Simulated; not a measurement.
WSi31 at 4 levels of theory: results, times and hardware

The system is a supercell of composition WSi31 with a charge of +1 per cell. A run at the HSE06 level (32 atoms, 1×1×1 shifted k mesh) finished in 85 s, on 8 threads of an Arm Neoverse V1, building on an earlier run. Every run below took under five minutes.

Cell: 32 atoms, edges of 9.474 Å, angles of 109.5°, 20.46 Å³ per atom. Single points with forces, run with an electronic-structure code. Settings: a 1×1×1 shifted k mesh; spin-polarised; total moment held. Each one ran with 8 threads of an Arm Neoverse V1.

Method  Basis                         Gap (eV)  Largest force (eV/Å)  Net moment (μB)  Wall time  Notes
LDA     PAW (an earlier set), 420 eV  0.02      0.280                 1.00             7.7 s
PBE     PAW (an earlier set), 550 eV  0.06      0.013                 1.00             12 s
r²SCAN  PAW (an earlier set), 500 eV  0.22      0.083                 1.00             18 s
HSE06   PAW (an earlier set), 420 eV  –         0.209                 –                85 s       started from an earlier run; also populations, field gradients and analysis of states

No ratio to PBE is drawn for r²SCAN or HSE06, since the runs differ in settings. At one k point in this cell, the results of HSE06 may be off.

The HSE06 run was launched with:
    dft run input.yaml --threads 8 --pin off --max-ram 19783MiB --backend cpu --events-out ev --progress --plain --runs-dir out

Each time is the wall time of a single run on a host shared with other jobs, which makes it rough. The program was a development build of December 2026, and later builds may differ in speed. With spin, its times can include a search for a lower state. Gaps lie between the cell's highest filled and lowest empty level on the k mesh. The 1×1×1 mesh is coarse, and a denser one would cost more. Results belong to these settings; their convergence is not shown here.
